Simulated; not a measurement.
# Timings for Si2O2: PBE, RPA@PBE and more

Si2O2 has 4 atoms, and is taken here with a charge of +1 and with spin multiplicity 2. A run at the RPA@PBE/def2-TZVP level (136 basis functions) took 2.0 s, on 4 threads of an Arm Neoverse V1, building on an earlier run. Every run below took under ten seconds.

Neighbour distances: Si–Si 2.39 Å, Si–O 1.68 Å. Single points, computed with an electronic-structure code. Settings: unrestricted; no search from other starts. Hardware for each run: 4 threads of an Arm Neoverse V1.

| Method | Basis | Energy (hartree) | Correlation energy (hartree) | Wall time | Notes |
| --- | --- | --- | --- | --- | --- |
| BLYP-D4 | def2-TZVP (136 functions) | −729.29850 | – | 1.6 s | started from an earlier run |
| PBE-D4 | def2-TZVP (136 functions) | −728.84843 | – | 1.5 s | started from an earlier run; also forces |
| r²SCAN-D4 | def2-TZVP (136 functions) | −729.16086 | – | 3.3 s | started from an earlier run |
| HF | 6-31G (44 functions) | −727.13849 | – | 0.25 s |  |
| B3LYP-D4 | def2-TZVP (136 functions) | −729.32668 | – | 1.8 s | started from an earlier run |
| PBE0-D4 | def2-TZVP (136 functions) | −728.88278 | – | 1.6 s | started from an earlier run |
| ωB97M-V | def2-TZVP (136 functions) | −729.22459 | – | 5.5 s | started from an earlier run |
| B2PLYP | def2-TZVP (136 functions) | −728.96011 | – | 2.6 s | 12 frozen orbitals; started from an earlier run |
| MP2 | def2-TZVP (136 functions) | −728.09407 | −0.63106 | 1.1 s | 12 frozen orbitals; started from an earlier run |
| RPA@PBE | def2-TZVP (136 functions) | −728.39710 | −0.98841 | 2.0 s | 12 frozen orbitals; started from an earlier run |

No ratio to PBE-D4/def2-TZVP is drawn for the higher levels, since the runs differ in settings.

The RPA@PBE/def2-TZVP run was launched with `dft run in.yaml --threads 4 --pin off --events-out ev --progress --plain --max-ram 3916MiB`.

Each time is the wall time of a single run on a shared host, where other jobs can slow it. The times of the program are those of a development build of December 2026. The results hold for the settings shown, and need not be converged.
